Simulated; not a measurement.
# CH5OSi at 6 levels of theory: results, times and hardware

CH5OSi has 8 atoms, and is taken here with a charge of +1 and with spin multiplicity 1. A run at the CCSD(T)/def2-TZVPP level (174 basis functions) finished in 28 s, on 2 threads of an Arm Neoverse V1. Every run below took under a minute.

Neighbour distances include: Si–O 1.79 Å, Si–C 1.82 Å, C–O 1.53 Å, Si–H 1.47 Å. Single points, computed with an electronic-structure code. Settings: def2-TZVPP (174 functions). Hardware for each run: 2 threads of an Arm Neoverse V1.

| Method | Energy (hartree) | Correlation energy (hartree) | HOMO–LUMO gap (eV) | Wall time | Notes |
| --- | --- | --- | --- | --- | --- |
| PBE-D4 | −405.29025 | – | – | 1.7 s |  |
| r²SCAN-D4 | −405.48574 | – | – | 3.9 s |  |
| B3LYP-D4 | −405.60621 | – | – | 2.3 s |  |
| PBE0-D4 | −405.32468 | – | 8.30 | 2.3 s |  |
| ωB97M-V | −405.50552 | – | – | 7.5 s |  |
| CCSD(T) | −404.91281 | −0.56506 | – | 28 s | 7 frozen orbitals |

On like hardware and at like settings, r²SCAN-D4 took about 2.3 times as long as PBE-D4, ωB97M-V about 4.4 times and CCSD(T) about 16 times.

The CCSD(T) run was launched with `dft run in.yaml --threads 2 --pin off --events-out ev --progress --plain --max-ram 4352MiB`.

Times are wall-clock times, each measured once on a host shared with other jobs, which makes it rough. The times of the program are those of a development build of December 2026. Unless noted, its times include a search for a lower state from other starts. Results belong to these settings; their convergence is not shown here.
